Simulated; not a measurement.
# Zr2Rh at 3 levels of theory: results, times and hardware

The system is a crystal of composition Zr2Rh. A relaxation of cell and atoms at the r²SCAN level (6 atoms, 8×8×8 k mesh) finished in 3.8 min, on 1 thread of an Arm Neoverse V2. Every run below took under five minutes.

Starting cell: 6 atoms, space group I4/mcm, edges of 5.381 Å, angles of 105.7°, 105.7° and 117.2°, 19.71 Å³ per atom. Relaxations of cell and atoms, computed with an electronic-structure code. Settings: no spin polarisation.
- PBE-D3(BJ) (plane waves to 420 eV with PAW; 10×10×10 mesh): 4.6 min on 1 thread of an Intel Xeon at 2.7 GHz; relaxed volume 19.23 Å³/atom, no gap
- PBEsol (plane waves to 420 eV with PAW; 8×8×8 mesh): 2.3 min on 1 thread of an Arm Neoverse V1; relaxed volume 19.20 Å³/atom, no gap
- r²SCAN (plane waves to 500 eV with PAW; 8×8×8 mesh; also fields on a grid): 3.8 min on 1 thread of an Arm Neoverse V2; relaxed volume 19.85 Å³/atom, no gap

No ratio to PBE-D3(BJ) is drawn for r²SCAN, since the runs differ in hardware and settings.

The r²SCAN run was launched with `dft run input.yaml --threads 1 --pin off --max-ram 2560MiB --backend cpu --events-out ev --progress --plain --runs-dir out`.

Each time is the wall time of a single run on a host shared with other jobs, which makes it rough. The times of the program are those of a development build of December 2026. Results belong to these settings; their convergence is not shown here.
